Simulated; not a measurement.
Timings for Si24HO48: PBE, HSE06 and more

The system is a supercell of composition Si24HO48. A run at the HSE06 level (73 atoms, 1×1×1 shifted k mesh) finished in 11 min, on 7 threads of an Arm Neoverse V2.

Cell: 73 atoms, edges of 9.902, 9.902 and 10.886 Å, angles of 90°, 90° and 120°, 12.66 Å³ per atom. Single points with forces, populations and analysis of states, run with an electronic-structure code. Settings: spin-polarised.

Method  Basis        k mesh         Gap (eV)  Largest force (eV/Å)  Net moment (μB)  Wall time  Hardware                                            Notes
PBE     PAW, 420 eV  1×1×1 shifted  3.49      0.119                 1.00             10 s       1 × NVIDIA H100 + 4 threads, AMD EPYC 7R13 (Zen 3)  symmetry off
r²SCAN  PAW, 500 eV  1×1×1 shifted  4.18      0.195                 1.00             15 s       1 × NVIDIA H100 + 4 threads, AMD EPYC 7R13 (Zen 3)  symmetry off
HSE06   PAW, 420 eV  1×1×1 shifted  5.35      0.270                 1.00             11 min     7 threads, Arm Neoverse V2                          symmetry off
HSE06   PAW, 420 eV  1×1×1          5.21      0.270                 1.00             38 s       1 × NVIDIA H100 + 4 threads, AMD EPYC 7R13 (Zen 3)

No ratio to PBE is drawn for r²SCAN, HSE06 (CPU) or HSE06 (GPU), since the runs differ in hardware or settings. The gap is 1.86 eV wider with HSE06 (CPU) than with PBE.

The HSE06 (GPU) run was launched with:
    dft run in.yaml --threads 4 --pin off --max-ram 61750MiB --runs-dir r --events-out ev --progress --plain --backend cuda --devices 0, --max-vram 37GiB

Times are wall-clock times, each measured once on a host shared with other jobs, which makes it rough. Other jobs may have used the GPU too. The program was a development build of December 2026, and later builds may differ in speed. With spin, its times can include a search for a lower state. Gaps lie between the cell's highest filled and lowest empty level on the k mesh. The 1×1×1 mesh is coarse, and a denser one would cost more. Results belong to these settings; their convergence is not shown here.
